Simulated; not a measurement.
# What PBE and r²SCAN cost for Al4BiP3

The system is a crystal of composition Al4BiP3. A run at the r²SCAN level (8 atoms, 6×4×4 k mesh) took 21 s, on 2 threads of an Arm Neoverse V2. Every run below took under a minute.

Cell: 8 atoms, space group Pmm2, edges of 4.015, 8.055 and 5.672 Å, angles of 90°, 22.93 Å³ per atom. Single points with forces, stress and bands on a path, run with an electronic-structure code. Settings: a 6×4×4 k mesh; no spin polarisation. Each one ran with 2 threads of an Arm Neoverse V2.

| Method | Basis | Gap (eV) | Pressure (GPa) | Largest force (eV/Å) | Wall time |
| --- | --- | --- | --- | --- | --- |
| PBE | PAW, 420 eV | none | 1.3 | 0.177 | 11 s |
| r²SCAN | PAW, 500 eV | 0.20 | 0.0 | 0.002 | 21 s |

No cost ratio is given, since the runs differ in settings.

The r²SCAN run was launched with `dft run input.yaml --threads 2 --pin off --max-ram 3686MiB --backend cpu --events-out ev --progress --plain --runs-dir out`.

Times are wall-clock times, each measured once on a shared host, where other jobs can slow it. The program was a development build of December 2026, and later builds may differ in speed. Gaps are read on the k mesh, which can miss the band edges. Results belong to these settings; their convergence is not shown here.
